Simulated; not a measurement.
# What PBE and RPA@PBE cost for C5H15NSn

C5H15NSn has 22 atoms, and is taken here as neutral and with spin multiplicity 1. A run at the RPA@PBE/def2-TZVP level (326 basis functions) finished in 11 s, on 4 threads of an Intel Xeon 6975P-C (Granite Rapids), building on an earlier run. Every run below took under a minute.

Neighbour distances include: Sn–N 2.08 Å, Sn–C 2.17 to 2.18 Å, C–N 1.45 Å, C–C 1.54 Å. Single points, computed with an electronic-structure code. Settings: no search from other starts. Hardware for each run: 4 threads of an Intel Xeon 6975P-C (Granite Rapids).

| Method | Basis | Energy (hartree) | Correlation energy (hartree) | HOMO–LUMO gap (eV) | Dipole (D) | Wall time | Notes |
| --- | --- | --- | --- | --- | --- | --- | --- |
| PBE-D4 | def2-TZVP (326 functions) | −468.34311 | – | 4.01 | 0.92 | 3.9 s | core potential; started from an earlier run; also forces |
| r²SCAN-D4 | def2-TZVP (326 functions) | −468.61181 | – | 4.62 | – | 4.5 s | core potential; started from an earlier run |
| HF | STO-3G (72 functions) | −6212.85216 | – | 16.91 | – | 0.60 s |  |
| HSE06-D4 | def2-TZVP (326 functions) | −468.37405 | – | 5.37 | – | 5.5 s | core potential; started from an earlier run |
| PBE0-D4 | def2-TZVP (326 functions) | −468.39273 | – | 6.14 | – | 6.5 s | core potential; started from an earlier run |
| ωB97M-V | def2-TZVP (326 functions) | −468.48495 | – | 9.78 | – | 11 s | core potential; started from an earlier run |
| MP2 | def2-TZVP (326 functions) | −467.33723 | −1.40331 | – | – | 8.0 s | 10 frozen orbitals; core potential; started from an earlier run |
| RPA@PBE | def2-TZVP (326 functions) | −468.12045 | −2.26809 | – | – | 11 s | 10 frozen orbitals; core potential; started from an earlier run |

No ratio to PBE-D4/def2-TZVP is drawn for the higher levels, since the runs differ in settings.

The RPA@PBE/def2-TZVP run was launched with `dft run in.yaml --threads 4 --pin off --events-out ev --progress --plain --max-ram 4787MiB`.

Each time is the wall time of a single run on a shared host, where other jobs can slow it. The program was a development build of December 2026, and later builds may differ in speed. The results hold for the settings shown, and need not be converged.
